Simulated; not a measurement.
# C5H2ClNSe at 3 levels of theory: results, times and hardware

C5H2ClNSe (SMILES N#Cc1c[se]cc1Cl) has 10 atoms, and is taken here as neutral and with spin multiplicity 1. A run at the CCSD(T)/def2-SVP level (144 basis functions) took 56 s, on 2 threads of an Arm Neoverse V2.

Neighbour distances include: C–Se 1.86 to 1.87 Å, C–Cl 1.73 Å, C–N 1.17 Å, C–C 1.38 to 1.45 Å. Single points, run with an electronic-structure code. Each one ran with 2 threads of an Arm Neoverse V2.
- MP2 (def2-TZVPP, 304 functions; 20 frozen orbitals): 18 s; energy −3105.77571 hartree, correlation energy −1.42775 hartree
- CCSD(T) (def2-SVP, 144 functions; 20 frozen orbitals): 56 s; energy −3104.85835 hartree, correlation energy −1.24478 hartree

No ratio is drawn from the two times, since the runs differ in settings.

Another geometry was used too. Neighbour distances include: C–Se 1.84 to 1.85 Å, C–Cl 1.72 Å, C–N 1.15 Å, C–C 1.36 to 1.43 Å. Single point, run with an electronic-structure code. Settings: def2-SVP (144 functions); no search from other starts. r²SCAN-D4 took 3.6 s on 2 threads of an Arm Neoverse V2. Result: energy −3107.40869 hartree, HOMO–LUMO gap 4.10 eV.

The CCSD(T)/def2-SVP run was launched with `dft run input.yaml --threads 2 --pin off --max-ram 5220MiB --events-out events.jsonl --progress --plain --runs-dir runs`.

Each time is the wall time of a single run on a shared host, where other jobs can slow it. The times of the program are those of a development build of December 2026. Unless noted, its times include a search for a lower state from other starts. Results belong to these settings; their convergence is not shown here.
